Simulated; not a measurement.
# What PBE and HSE06 cost for In16O24Cl

The system is a supercell of composition In16O24Cl with a charge of −1 per cell. A run at the HSE06 level (41 atoms, 1×1×1 shifted k mesh) needed 20 s, on 8 threads of an AMD EPYC 9R45 (Zen 5), building on an earlier run. Every run below took under a minute.

Cell: 41 atoms, edges of 8.910 Å, angles of 109.5°, 13.28 Å³ per atom. Single points with forces, run with an electronic-structure code. Settings: a 1×1×1 shifted k mesh; no spin polarisation. Hardware for each run: 8 threads of an AMD EPYC 9R45 (Zen 5).
- LDA (plane waves to 420 eV with PAW (an earlier set)): 1.9 s; gap 3.09 eV, largest force 0.188 eV/Å
- PBE (plane waves to 550 eV with PAW (an earlier set)): 2.8 s; gap 3.22 eV, largest force 0.015 eV/Å
- r²SCAN (plane waves to 500 eV with PAW (an earlier set)): 3.6 s; gap 3.70 eV, largest force 0.112 eV/Å
- HSE06 (plane waves to 420 eV with PAW (an earlier set); started from an earlier run; also populations and analysis of states): 20 s; gap 4.70 eV, largest force 0.191 eV/Å

No ratio to PBE is drawn for r²SCAN or HSE06, since the runs differ in settings. From LDA to HSE06 the gap goes from 3.09 to 4.70 eV.

The HSE06 run was launched with `dft run input.yaml --threads 8 --pin off --max-ram 18841MiB --backend cpu --events-out ev --progress --plain --runs-dir out`.

Each time is the wall time of a single run on a shared host, where other jobs can slow it. The times of the program are those of a development build of December 2026. Gaps lie between the cell's highest filled and lowest empty level on the k mesh. The 1×1×1 mesh is coarse, and a denser one would cost more. The results hold for the settings shown, and need not be converged.
